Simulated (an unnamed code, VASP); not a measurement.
What r²SCAN cost for LiBr2

The system is a crystal of composition LiBr2. A relaxation of cell and atoms at the r²SCAN level (6 atoms, 4×4×4 k mesh) finished in 1.8 min in the unnamed code, on 1 thread of an Intel Xeon 6975P-C (Granite Rapids).

Starting cell: 6 atoms, space group Ibam, edges of 5.625, 5.651 and 6.615 Å, angles of 64.7°, 115.2° and 90°, 27.97 Å³ per atom. Relaxation of cell and atoms, run with the unnamed code. Further output: fields on a grid. Settings: plane waves to 500 eV with PAW; a 4×4×4 k mesh; no spin polarisation. r²SCAN took 1.8 min on 1 thread of an Intel Xeon 6975P-C (Granite Rapids). Result: relaxed volume 26.58 Å³/atom, no gap.

Another cell: 6 atoms, space group Ibam, edges of 6.853, 4.785 and 5.989 Å, angles of 66.5°, 124.9° and 90°, 23.45 Å³ per atom. Single point with forces and stress, computed with VASP 6.6.1. Settings: plane waves to 520 eV with PAW (Br, Li_sv); a 4×4×4 k mesh; no spin polarisation; LDA. Result: no gap.

The r²SCAN run was launched with:
    dft run input.yaml --threads 1 --pin off --max-ram 2560MiB --backend cpu --events-out ev --progress --plain --runs-dir out

Times are wall-clock times, each measured once on a shared host, where other jobs can slow it. The times of the unnamed code are those of a development build of December 2026. The results hold for the settings shown, and need not be converged.
